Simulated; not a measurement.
How long does HSE06 take for In5Ga7N12?

The system is a periodic cell of composition In5Ga7N12. A run at the HSE06 level (96 atoms, 1×1×1 shifted k mesh) finished in 18 min, on 7 threads of an Arm Neoverse V2.

Cell: 96 atoms, space group P1, edges of 9.995, 11.541 and 10.815 Å, angles of 90°, 12.99 Å³ per atom. Single points with forces, populations and analysis of states, run with an electronic-structure code. Settings: plane waves to 420 eV with PAW; a 1×1×1 shifted k mesh; no spin polarisation; symmetry off. Hardware for each run: 7 threads of an Arm Neoverse V2.

Method  Gap (eV)  Largest force (eV/Å)  Wall time  Notes
PBEsol  1.40      15.660                86 s       also stress
HSE06   2.41      16.380                18 min

No cost ratio is given, since the runs differ in settings. From PBEsol to HSE06 the gap goes from 1.40 to 2.41 eV. The forces show that the atoms are well away from equilibrium.

Each time is the wall time of a single run on a host shared with other jobs, which makes it rough. The times of the program are those of a development build of December 2026. Gaps are read on the k mesh, which can miss the band edges. The results hold for the settings shown, and need not be converged.
